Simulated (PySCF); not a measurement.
What B97-D and PBE0 cost for C7H9FO

C7H9FO (SMILES C=CC1=CCOC1CF) has 18 atoms, and is taken here as neutral and with spin multiplicity 1. An NMR calculation at the PBE0/pcSseg-1 level (198 basis functions) took 30 s in PySCF, on 1 thread of an Arm Neoverse V1. Every run below took under a minute.

Neighbour distances: C–F 1.37 Å, C–O 1.42 Å, C–C 1.33 to 1.54 Å, C–H 1.07 to 1.10 Å. NMR calculations, computed with PySCF 2.14.0 (with in-house routines). Settings: pcSseg-1 (198 functions); density fitting. Each run used 1 thread of an Arm Neoverse V1.

Method  Mean C shielding (ppm)  Mean H shielding (ppm)  HOMO–LUMO gap (eV)  Wall time
B97-D   69.7                    26.39                   3.69                47 s
PBE0    72.3                    26.28                   5.67                30 s

With matching settings and hardware, PBE0 took about 0.64 times as long as B97-D. A ratio under one can come from fewer iterations or a quieter host.

Each time is the wall time of a single run on a shared host, where other jobs can slow it. The results hold for the settings shown, and need not be converged.
